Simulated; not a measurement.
# The cost of calculations on C2H3BK

C2H3BK has 7 atoms, and is taken here with a charge of +1 and with spin multiplicity 3, which need not be its ground state. A run at the PBE0/def2-TZVPD level (174 basis functions) took 91 s, on 1 thread of an AMD EPYC (Zen 3). Every run below took under five minutes.

Neighbour distances include: K–C 3.26 Å, K–B 3.07 Å, C–C 1.37 Å, B–C 1.47 to 1.49 Å. Single point, computed with an electronic-structure code. Settings: def2-TZVPD (174 functions); unrestricted. PBE0 took 91 s on 1 thread of an AMD EPYC (Zen 3). Result: energy −702.09694 hartree.

Another geometry was used too. Neighbour distances include: K–C 3.09 Å, K–B 2.89 Å, C–C 1.35 Å, B–C 1.48 to 1.50 Å. Single point, run with an electronic-structure code. Settings: def2-SVP (81 functions); unrestricted; no search from other starts. r²SCAN-D4 took 15 s on 1 thread of an AMD EPYC (Zen 3). Result: energy −702.11329 hartree.

The PBE0/def2-TZVPD run was launched with `dft run input.yaml --threads 1 --pin off --max-ram 2610MiB --events-out events.jsonl --progress --plain --runs-dir runs`.

Each time is the wall time of a single run on a host shared with other jobs, which makes it rough. The program was a development build of December 2026, and later builds may differ in speed. Unless noted, its times include a search for a lower state from other starts. The results hold for the settings shown, and need not be converged.
